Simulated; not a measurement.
# Timings for NiZn31S32: PBEsol and HSE06

The system is a supercell of composition NiZn31S32 with a charge of +1 per cell. A run at the HSE06 level (64 atoms, 1×1×1 shifted k mesh) finished in 46 s, on one NVIDIA GB200 GPU and 8 threads of an Arm Neoverse V2. Every run below took under a minute.

Cell: 64 atoms, edges of 10.713 Å, angles of 90°, 19.21 Å³ per atom. Single point with forces, populations and analysis of states, run with an electronic-structure code. Settings: plane waves to 420 eV with PAW; a 1×1×1 shifted k mesh; spin-polarised; symmetry off. HSE06 took 46 s on one NVIDIA GB200 GPU and 8 threads of an Arm Neoverse V2. Result: largest force 0.153 eV/Å.

At one k point in this cell, the results of HSE06 may be off.

Starting cell: 64 atoms, edges of 10.713 Å, angles of 90°, 19.21 Å³ per atom. Its atoms' positions may differ from those above. Relaxation of the atoms, computed with an electronic-structure code. Further output: populations. Settings: plane waves to 420 eV with PAW; a 1×1×1 shifted k mesh; spin-polarised; symmetry off. PBEsol took 9.3 s on one NVIDIA GB200 GPU and 8 threads of an Arm Neoverse V2. Result: gap 0.30 eV, net moment 3.00 μB.

The HSE06 run was launched with `dft run in.yaml --threads 8 --pin off --max-ram 118750MiB --runs-dir r --events-out ev --progress --plain --backend cuda --devices 0, --max-vram 170GiB`.

Each time is the wall time of a single run on a host shared with other jobs, which makes it rough. Other jobs may have used the GPU too. The program was a development build of December 2026, and later builds may differ in speed. With spin, its times can include a search for a lower state. Gaps lie between the cell's highest filled and lowest empty level on the k mesh. The results hold for the settings shown, and need not be converged.
